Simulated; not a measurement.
# The cost of calculations on KO3Cl

The system is a crystal of composition KO3Cl. A run at the r²SCAN level (10 atoms, 4×10×8 k mesh) took 89 s, on 1 thread of an Arm Neoverse V1. Every run below took under five minutes.

Starting cell: 10 atoms, space group Pmma, edges of 10.134, 3.454 and 5.726 Å, angles of 90°, 20.04 Å³ per atom. Relaxation of cell and atoms, computed with an electronic-structure code. Settings: plane waves to 420 eV with PAW; a 2×5×3 k mesh; no spin polarisation. PBE took 1.7 min on 1 thread of an Arm Neoverse V1. Result: relaxed volume 17.27 Å³/atom, gap 2.37 eV.

Another cell: 10 atoms, space group Pmma, edges of 10.120, 3.816 and 4.471 Å, angles of 90°, 17.27 Å³ per atom. Single point with forces and stress, run with an electronic-structure code. Settings: plane waves to 500 eV with PAW; a 4×10×8 k mesh; no spin polarisation. r²SCAN took 89 s on 1 thread of an Arm Neoverse V1. Result: gap 0.39 eV, pressure −3.0 GPa, largest force 0.710 eV/Å.

The forces show that the atoms are well away from equilibrium.

The r²SCAN run was launched with `dft run input.yaml --threads 1 --pin off --max-ram 2560MiB --backend cpu --events-out ev --progress --plain --runs-dir out`.

Each time is the wall time of a single run on a host shared with other jobs, which makes it rough. The program was a development build of December 2026, and later builds may differ in speed. Gaps are read on the k mesh, which can miss the band edges. Results belong to these settings; their convergence is not shown here.
